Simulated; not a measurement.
# RbInBr4 at 2 levels of theory: results, times and hardware

The system is a crystal of composition RbInBr4. A relaxation of cell and atoms at the r²SCAN+rVV10 level (6 atoms, 6×6×6 k mesh) finished in 12 min, on 2 threads of an Intel Xeon at 2.5 GHz (Skylake/Cascade Lake).

Starting cell: 6 atoms, space group I-4, edges of 6.764 Å, angles of 101.9°, 101.9° and 126.1°, 37.17 Å³ per atom. Relaxation of cell and atoms, computed with an electronic-structure code. Settings: plane waves to 500 eV with PAW; a 6×6×6 k mesh; no spin polarisation. r²SCAN+rVV10 took 12 min on 2 threads of an Intel Xeon at 2.5 GHz (Skylake/Cascade Lake). Result: relaxed volume 34.91 Å³/atom, gap 3.50 eV.

Starting cell: 6 atoms, space group I-4, edges of 7.024 Å, angles of 123.8°, 123.8° and 83.5°, 38.20 Å³ per atom. Relaxation of cell and atoms, computed with an electronic-structure code. Settings: plane waves to 420 eV with PAW; a 4×4×4 k mesh; no spin polarisation. PBEsol took 3.9 min on 2 threads of an Intel Xeon at 2.5 GHz (Skylake/Cascade Lake). Result: relaxed volume 37.17 Å³/atom, gap 2.97 eV.

The r²SCAN+rVV10 run was launched with `dft run input.yaml --threads 2 --pin off --max-ram 2211MiB --backend cpu --events-out ev --progress --plain --runs-dir out`.

Times are wall-clock times, each measured once on a shared host, where other jobs can slow it. The program was a development build of December 2026, and later builds may differ in speed. Gaps are read on the k mesh, which can miss the band edges. Results belong to these settings; their convergence is not shown here.
